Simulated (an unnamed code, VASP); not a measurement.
# The cost of calculations on NiAl

The system is a crystal of composition NiAl. A run at the r²SCAN level (6 atoms, 5×5×5 k mesh) needed 9.0 s in the unnamed code, on 1 thread of an Arm Neoverse V2.

Starting cell: 6 atoms, space group P6/mmm, edges of 5.161, 5.161 and 3.909 Å, angles of 90°, 90° and 120°, 15.03 Å³ per atom. Relaxation of cell and atoms, run with VASP 6.6.1. Settings: plane waves to 600 eV with PAW (Al, Ni); a 9×9×10 k mesh; no spin polarisation; PBE. Result: relaxed volume 15.07 Å³/atom, no gap.

Another cell: 6 atoms, space group P6/mmm, edges of 4.692, 4.692 and 3.970 Å, angles of 90°, 90° and 120°, 12.62 Å³ per atom. Single point with forces, stress and fields on a grid, run with the unnamed code. Settings: plane waves to 500 eV with PAW; a 5×5×5 k mesh; no spin polarisation. r²SCAN took 9.0 s on 1 thread of an Arm Neoverse V2. Result: no gap, pressure 16.1 GPa.

The r²SCAN run was launched with `dft run input.yaml --threads 1 --pin off --max-ram 2560MiB --backend cpu --events-out ev --progress --plain --runs-dir out`.

Times are wall-clock times, each measured once on a host shared with other jobs, which makes it rough. The unnamed code was a development build of December 2026, and later builds may differ in speed. Results belong to these settings; their convergence is not shown here.
